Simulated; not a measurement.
# The cost of calculations on C5H12CdO

C5H12CdO has 19 atoms, and is taken here with a charge of +1 and with spin multiplicity 2. A run at the HSE06-D4/def2-TZVPP level (410 basis functions) finished in 21 s, on one NVIDIA H100 GPU and 2 threads of an AMD EPYC 7R13 (Zen 3). Every run below took under a minute.

Neighbour distances include: Cd–O 1.98 Å, Cd–C 2.09 Å, C–O 1.40 Å, C–C 1.53 Å. Single points, computed with an electronic-structure code. Settings: core potential. Each run used one NVIDIA H100 GPU and 2 threads of an AMD EPYC 7R13 (Zen 3).
- LDA (def2-TZVP, 298 functions; unrestricted): 13 s; energy −437.82237 hartree
- HSE06-D4 (def2-TZVPP, 410 functions; restricted open-shell; density fitting; also forces): 21 s; energy −440.19899 hartree

No cost ratio is given, since the runs differ in settings. A busy host probably lengthened the runs of LDA/def2-TZVP and HSE06-D4/def2-TZVPP.

The HSE06-D4/def2-TZVPP run was launched with `dft run in.yaml --threads 2 --pin off --events-out ev --progress --plain --max-ram 32768MiB --backend cuda --devices 0, --max-vram 18GiB`.

Times are wall-clock times, each measured once on a host shared with other jobs, which makes it rough. Other jobs may have used the GPU too. The program was a development build of December 2026, and later builds may differ in speed. Unless noted, its times include a search for a lower state from other starts. Results belong to these settings; their convergence is not shown here.
